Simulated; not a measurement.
# The cost of calculations on C2H5FS2Si

C2H5FS2Si (SMILES FCC(=S)[SiH2]S) has 11 atoms, and is taken here as neutral and with spin multiplicity 1. A run at the CCSD(T)/def2-TZVPP level (289 basis functions) finished in 3.5 min, on 4 threads of an Intel Xeon Platinum 8488C (Sapphire Rapids). Every run below took under five minutes.

Neighbour distances include: Si–S 2.12 Å, C–S 1.61 Å, Si–C 1.91 Å, C–F 1.38 Å. Single points, run with an electronic-structure code. Hardware for each run: 4 threads of an Intel Xeon Platinum 8488C (Sapphire Rapids).

| Method | Basis | Energy (hartree) | Correlation energy (hartree) | HOMO–LUMO gap (eV) | Dipole (D) | Wall time | Notes |
| --- | --- | --- | --- | --- | --- | --- | --- |
| PBE-D4 | def2-TZVPP (289 functions) | −1264.37190 | – | 1.95 | 2.00 | 2.9 s | also forces |
| r²SCAN-D4 | def2-TZVPP (289 functions) | −1264.88408 | – | 2.22 | 2.02 | 4.5 s | also forces |
| PBE0-D4 | def2-TZVPP (289 functions) | −1264.46808 | – | 3.99 | – | 4.0 s |  |
| ωB97M-V | def2-TZVPP (289 functions) | −1264.92368 | – | 8.27 | 1.80 | 12 s | also forces |
| ωB97X-V | def2-TZVPP (289 functions) | −1264.82453 | – | 8.48 | – | 8.5 s |  |
| B2PLYP | def2-TZVPP (289 functions) | −1264.54931 | – | – | – | 8.0 s | 18 frozen orbitals |
| MP2 | def2-QZVPP (531 functions) | −1263.35353 | −1.13182 | – | – | 36 s | 18 frozen orbitals |
| CCSD(T) | def2-TZVPP (289 functions) | −1263.33514 | −1.15231 | – | – | 3.5 min | 18 frozen orbitals |

On like hardware and at like settings, r²SCAN-D4/def2-TZVPP took about 1.5 times as long as PBE-D4/def2-TZVPP, and ωB97M-V/def2-TZVPP about 4.0 times. No ratio to PBE-D4/def2-TZVPP is drawn for the other higher levels, since the runs differ in settings.

The CCSD(T)/def2-TZVPP run was launched with `dft run in.yaml --threads 4 --pin off --events-out ev --progress --plain --max-ram 10444MiB`.

Each time is the wall time of a single run on a host shared with other jobs, which makes it rough. The times of the program are those of a development build of December 2026. Unless noted, its times include a search for a lower state from other starts. The results hold for the settings shown, and need not be converged.
